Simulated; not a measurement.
# BNH2F: results and run times by method

BNH2F has 5 atoms, and is taken here with a charge of +1 and with spin multiplicity 1. A run at the full CI/STO-3G level (17 basis functions) finished in 52 s, on 1 thread of an Arm Neoverse V2. Every run below took under a minute.

Neighbour distances: B–F 1.32 Å, B–N 1.38 Å, N–H 1.00 to 1.01 Å. Single points, run with an electronic-structure code. Settings: STO-3G (17 functions). Each one ran with 1 thread of an Arm Neoverse V2.

| Method | Energy (hartree) | Correlation energy (hartree) | Wall time | Notes |
| --- | --- | --- | --- | --- |
| BLYP | −177.87573 | – | 0.77 s |  |
| revPBE | −177.89965 | – | 0.77 s |  |
| r²SCAN | −177.87197 | – | 1.7 s |  |
| HF | −177.10077 | – | 0.08 s |  |
| B3LYP | −177.92747 | – | 0.81 s |  |
| HSE06 | −177.75627 | – | 1.0 s |  |
| ωB97M-V | −177.93852 | – | 13 s |  |
| B2PLYP | −177.70936 | – | 0.99 s | 3 frozen orbitals |
| MP2 | −177.23368 | −0.13291 | 0.08 s | 3 frozen orbitals |
| RPA@PBE | −177.34745 | −0.27305 | 1.1 s | 3 frozen orbitals |
| CCSD(T) | −177.26800 | −0.16723 | 0.12 s | 3 frozen orbitals |
| CCSDT | −177.26892 | −0.16815 | 0.32 s | 3 frozen orbitals |
| CCSDT(Q) | −177.26928 | −0.16850 | 0.35 s | 3 frozen orbitals |
| CCSDTQ | −177.26883 | −0.16806 | 8.1 s | 3 frozen orbitals |
| full CI | −177.26859 | – | 52 s | 3 frozen orbitals |

With matching settings and hardware, ωB97M-V took about 7.6 times as long as r²SCAN, and RPA@PBE about 0.67 times. A ratio under one can come from fewer iterations or a quieter host. No ratio to r²SCAN is drawn for the other higher levels, because of different settings, a very short run or possibly different loads on the hosts. CCSDTQ lies 0.83 millihartree below CCSD(T).

The full CI run was launched with `dft run input.yaml --threads 1 --pin off --max-ram 2610MiB --events-out events.jsonl --progress --plain --runs-dir runs`.

Times are wall-clock times, each measured once on a shared host, where other jobs can slow it. The program was a development build of December 2026, and later builds may differ in speed. Unless noted, its times include a search for a lower state from other starts. The results hold for the settings shown, and need not be converged.
